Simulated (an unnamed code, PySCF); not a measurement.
# How long does CCSD(T) take for C5H3?

C5H3 (SMILES [C-]#CC#CC) has 8 atoms, and is taken here with a charge of −1 and with spin multiplicity 1. A run at the CCSD(T)/def2-SVPD level (124 basis functions) needed 15 s in the unnamed code, on 2 threads of an Arm Neoverse V2.

Neighbour distances: C–C 1.23 to 1.46 Å, C–H 1.11 Å. Single points, run with the unnamed code. Each run used 2 threads of an Arm Neoverse V2.

| Method | Basis | Energy (hartree) | Correlation energy (hartree) | HOMO–LUMO gap (eV) | Wall time | Notes |
| --- | --- | --- | --- | --- | --- | --- |
| PBE0 | def2-TZVPD (211 functions) | −192.03757 | – | 4.32 | 4.8 s | also forces |
| MP2 | def2-TZVPPD (235 functions) | −191.79371 | −0.78265 | – | 6.0 s | 5 frozen orbitals |
| CCSD(T) | def2-SVPD (124 functions) | −191.53327 | −0.73296 | – | 15 s | 5 frozen orbitals |

No ratio to PBE0/def2-TZVPD is drawn for MP2/def2-TZVPPD or CCSD(T)/def2-SVPD, since the runs differ in settings.

Another geometry was used too. Neighbour distances: C–C 1.22 to 1.46 Å, C–H 1.10 Å. Single points with forces, run with PySCF 2.14.0. Each run used 1 thread of an Arm Neoverse V2.

| Method | Basis | Energy (hartree) | Correlation energy (hartree) | HOMO–LUMO gap (eV) | Notes |
| --- | --- | --- | --- | --- | --- |
| HF | def2-SVP (85 functions) | −190.79271 | – | 11.11 |  |
| PBE0 | def2-SVP (85 functions) | −191.82028 | – | 6.13 |  |
| MP2 | 3-21G (51 functions) | −190.29828 | −0.43478 | – | 5 frozen orbitals |

The CCSD(T)/def2-SVPD run was launched with `dft run input.yaml --threads 2 --pin off --max-ram 4350MiB --events-out events.jsonl --progress --plain --runs-dir runs`.

Each time is the wall time of a single run on a shared host, where other jobs can slow it. The unnamed code was a development build of December 2026, and later builds may differ in speed. Unless noted, its times include a search for a lower state from other starts. The results hold for the settings shown, and need not be converged.
